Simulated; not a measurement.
# CH7NOSSi: results and run times by method

CH7NOSSi has 12 atoms, and is taken here with a charge of +1 and with spin multiplicity 2. A run at the B2GP-PLYP/cc-pVDZ level (113 basis functions) finished in 15 s, on 4 threads of an Arm Neoverse V1. Every run below took under a minute.

Neighbour distances include: Si–S 2.12 Å, Si–O 1.64 Å, C–O 1.43 Å, C–N 1.42 Å. Single points, computed with an electronic-structure code. Settings: unrestricted. Each run used 4 threads of an Arm Neoverse V1.
- ωB97 (def2-SVPD, 170 functions; scalar-relativistic): 22 s; energy −860.89923 hartree
- ωB97M-V (6-31G, 67 functions; also forces): 24 s; energy −859.37128 hartree
- B2GP-PLYP (cc-pVDZ, 113 functions; 13 frozen orbitals): 15 s; energy −859.10669 hartree

No ratio to ωB97/def2-SVPD is drawn for B2GP-PLYP/cc-pVDZ, since the runs differ in settings.

The B2GP-PLYP/cc-pVDZ run was launched with `dft run in.yaml --threads 4 --pin off --events-out ev --progress --plain --max-ram 10444MiB`.

Times are wall-clock times, each measured once on a shared host, where other jobs can slow it. The times of the program are those of a development build of December 2026. Unless noted, its times include a search for a lower state from other starts. Results belong to these settings; their convergence is not shown here.
